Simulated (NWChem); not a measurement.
# Timings for Si2H3OBr: HF and B3LYP

Si2H3OBr (SMILES [SiH3]O[Si]Br) has 7 atoms, and is taken here as neutral and with spin multiplicity 1. A run at the B3LYP/6-31G* level needed 42 s in NWChem, on 1 thread of an Intel Xeon Platinum 8375C (Ice Lake). Every run below took under a minute.

Neighbour distances: Si–Br 2.29 Å, Si–O 1.63 to 1.66 Å, Si–H 1.48 Å. Single points with forces, computed with NWChem 7.3.0. Each one ran with 1 thread of an Intel Xeon Platinum 8375C (Ice Lake).

| Method | Basis | Energy (hartree) | HOMO–LUMO gap (eV) | Dipole (D) | Wall time |
| --- | --- | --- | --- | --- | --- |
| HF | 3-21G (63 functions) | −3211.14032 | 10.39 | 2.18 | 6.9 s |
| B3LYP | 6-31G* | −3229.97991 | – | – | 42 s |

No cost ratio is given, since the runs differ in settings.

The B3LYP/6-31G* run was launched with `nwchem brh3osi2.nw > brh3osi2.out`.

Each time is the wall time of a single run on a host shared with other jobs, which makes it rough. Results belong to these settings; their convergence is not shown here.
